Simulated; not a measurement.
# What PBE and B3LYP cost for C10H10Cl2Zr

C10H10Cl2Zr has 23 atoms, and is taken here with a charge of +1 and with spin multiplicity 2. A run at the B3LYP-D4/def2-SVP level (257 basis functions) needed 21 s, on 4 threads of an Arm Neoverse V2, building on an earlier run. Every run below took under a minute.

Neighbour distances: Zr–Cl 2.42 to 2.43 Å, Zr–C 2.51 to 2.56 Å, C–C 1.42 to 1.43 Å, C–H 1.10 Å. Single points, computed with an electronic-structure code. Settings: def2-SVP (257 functions); unrestricted; no search from other starts; core potential. Each one ran with 4 threads of an Arm Neoverse V2.

| Method | Energy (hartree) | Wall time | Notes |
| --- | --- | --- | --- |
| PBE-D4 | −1353.05671 | 13 s | started from an earlier run |
| B3LYP-D4 | −1353.96198 | 21 s | started from an earlier run |
| PBE0-D4 | −1353.14147 | 30 s |  |

No ratio to PBE-D4 is drawn for B3LYP-D4 or PBE0-D4, because of different settings or a start from an earlier run.

The B3LYP-D4 run was launched with `dft run in.yaml --threads 4 --pin off --events-out ev --progress --plain --max-ram 6963MiB`.

Each time is the wall time of a single run on a host shared with other jobs, which makes it rough. The times of the program are those of a development build of December 2026. Results belong to these settings; their convergence is not shown here.
